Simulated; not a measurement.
# What r²SCAN and CCSD(T) cost for CH2FGeSi

CH2FGeSi (SMILES F[SiH+][CH]=[Ge]) has 6 atoms, and is taken here with a charge of +1 and with spin multiplicity 1. A run at the CCSD(T)/def2-TZVP level (159 basis functions) needed 63 s, on 2 threads of an Intel Xeon at 2.5 GHz (Skylake/Cascade Lake). Every run below took under five minutes.

Neighbour distances include: Ge–C 1.86 Å, Si–F 1.59 Å, Si–C 1.74 Å, Si–H 1.47 Å. Single points, run with an electronic-structure code. Each run used 2 threads of an Intel Xeon at 2.5 GHz (Skylake/Cascade Lake).

| Method | Basis | Energy (hartree) | Correlation energy (hartree) | HOMO–LUMO gap (eV) | Wall time | Notes |
| --- | --- | --- | --- | --- | --- | --- |
| PBE0 | def2-TZVPD (192 functions) | −2504.91817 | – | 4.67 | 12 s | also forces |
| CCSD(T) | def2-TZVP (159 functions) | −2503.35805 | −0.75714 | – | 63 s | 16 frozen orbitals |

No ratio is drawn from the two times, since the runs differ in settings.

Another geometry was used too. Neighbour distances include: Ge–C 1.88 Å, Si–F 1.58 Å, Si–C 1.81 Å, Si–H 1.44 Å. Single point, computed with an electronic-structure code. Settings: def2-SVP (88 functions); no search from other starts. r²SCAN-D4 took 3.3 s on 2 threads of an Intel Xeon at 2.5 GHz (Skylake/Cascade Lake). Result: energy −2504.80294 hartree.

The CCSD(T)/def2-TZVP run was launched with `dft run input.yaml --threads 2 --pin off --max-ram 4350MiB --events-out events.jsonl --progress --plain --runs-dir runs`.

Times are wall-clock times, each measured once on a host shared with other jobs, which makes it rough. The program was a development build of December 2026, and later builds may differ in speed. Unless noted, its times include a search for a lower state from other starts. The results hold for the settings shown, and need not be converged.
